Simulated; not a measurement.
# The cost of calculations on BeSiH3OF

BeSiH3OF (SMILES [F][BeH-][O+]=[SiH2]) has 7 atoms, and is taken here as neutral and with spin multiplicity 1. A run at the r²SCAN-D4/def2-SVP level (70 basis functions) took 1.1 s, on 2 threads of an Intel Xeon at 2.7 GHz.

Neighbour distances include: Si–O 1.52 Å, Be–F 1.44 Å, Be–O 1.72 Å, Si–H 1.45 Å. Single points, computed with an electronic-structure code. Each one ran with 2 threads of an Intel Xeon at 2.7 GHz.
- r²SCAN-D4 (def2-SVP, 70 functions; no search from other starts): 1.1 s; energy −480.81804 hartree
- HF (STO-3G, 27 functions): 0.24 s; energy −473.69984 hartree

No cost ratio is given, since the runs differ in settings.

The r²SCAN-D4/def2-SVP run was launched with `dft run input.yaml --threads 2 --pin off --max-ram 4350MiB --events-out events.jsonl --progress --plain --runs-dir runs`.

Times are wall-clock times, each measured once on a host shared with other jobs, which makes it rough. The times of the program are those of a development build of December 2026. Unless noted, its times include a search for a lower state from other starts. Results belong to these settings; their convergence is not shown here.
